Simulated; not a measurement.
# How long does r²SCAN take for ZnF2?

The system is a crystal of composition ZnF2. A run at the r²SCAN level (12 atoms, 4×8×6 k mesh) needed 26 s, on 4 threads of an AMD EPYC 9R45 (Zen 5). Every run below took under five minutes.

Cell: 12 atoms, space group Pnma, edges of 10.100, 3.172 and 4.963 Å, angles of 90°, 13.25 Å³ per atom. Single points with forces and stress, run with an electronic-structure code. Settings: no spin polarisation.
- LDA (plane waves to 420 eV with PAW; 4×8×6 mesh; also bands on a path, DOS, populations and fields on a grid): 3.9 min on 1 thread of an Arm Neoverse V1; gap 3.59 eV, pressure −9.3 GPa, largest force 0.593 eV/Å
- PBE (plane waves to 420 eV with PAW; 2×6×4 mesh): 1.3 s on 4 threads of an AMD EPYC 9R45 (Zen 5); gap 3.80 eV, pressure 0.0 GPa, largest force 0.007 eV/Å
- r²SCAN (plane waves to 500 eV with PAW; 4×8×6 mesh; also bands on a path, DOS, populations and fields on a grid): 26 s on 4 threads of an AMD EPYC 9R45 (Zen 5); gap 4.48 eV, pressure −5.3 GPa, largest force 0.323 eV/Å

No ratio to PBE is drawn for r²SCAN, since the runs differ in settings.

The r²SCAN run was launched with `dft run input.yaml --threads 4 --pin off --max-ram 8192MiB --backend cpu --events-out ev --progress --plain --runs-dir out`.

Each time is the wall time of a single run on a host shared with other jobs, which makes it rough. The program was a development build of December 2026, and later builds may differ in speed. Gaps are read on the k mesh, which can miss the band edges. Results belong to these settings; their convergence is not shown here.
